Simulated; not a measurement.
# CH4STe at 3 levels of theory: results, times and hardware

CH4STe (SMILES CS[TeH]) has 7 atoms, and is taken here as neutral and with spin multiplicity 1. A run at the CCSD(T)/def2-TZVP level (142 basis functions) finished in 95 s, on 1 thread of an Arm Neoverse N1. Every run below took under five minutes.

Neighbour distances: Te–S 2.40 Å, C–S 1.82 Å, Te–H 1.67 Å, C–H 1.10 Å. Single points, run with an electronic-structure code. Settings: core potential. Each run used 1 thread of an Arm Neoverse N1.

| Method | Basis | Energy (hartree) | Correlation energy (hartree) | HOMO–LUMO gap (eV) | Dipole (D) | Wall time | Notes |
| --- | --- | --- | --- | --- | --- | --- | --- |
| PBE0 | def2-TZVPD (178 functions) | −706.58560 | – | 4.85 | 1.47 | 16 s | also forces |
| CCSD(T) | def2-TZVP (142 functions) | −705.60382 | −0.84443 | – | – | 95 s | 10 frozen orbitals |

No cost ratio is given, since the runs differ in settings.

Another geometry was used too. Neighbour distances: Te–S 2.38 Å, C–S 1.82 Å, Te–H 1.65 Å, C–H 1.09 Å. Single point, run with an electronic-structure code. Settings: def2-SVP (78 functions); no search from other starts; core potential. r²SCAN-D4 took 3.9 s on 1 thread of an Arm Neoverse N1. Result: energy −706.61661 hartree.

The CCSD(T)/def2-TZVP run was launched with `dft run input.yaml --threads 1 --pin off --max-ram 2610MiB --events-out events.jsonl --progress --plain --runs-dir runs`.

Times are wall-clock times, each measured once on a shared host, where other jobs can slow it. The program was a development build of December 2026, and later builds may differ in speed. Unless noted, its times include a search for a lower state from other starts. Results belong to these settings; their convergence is not shown here.
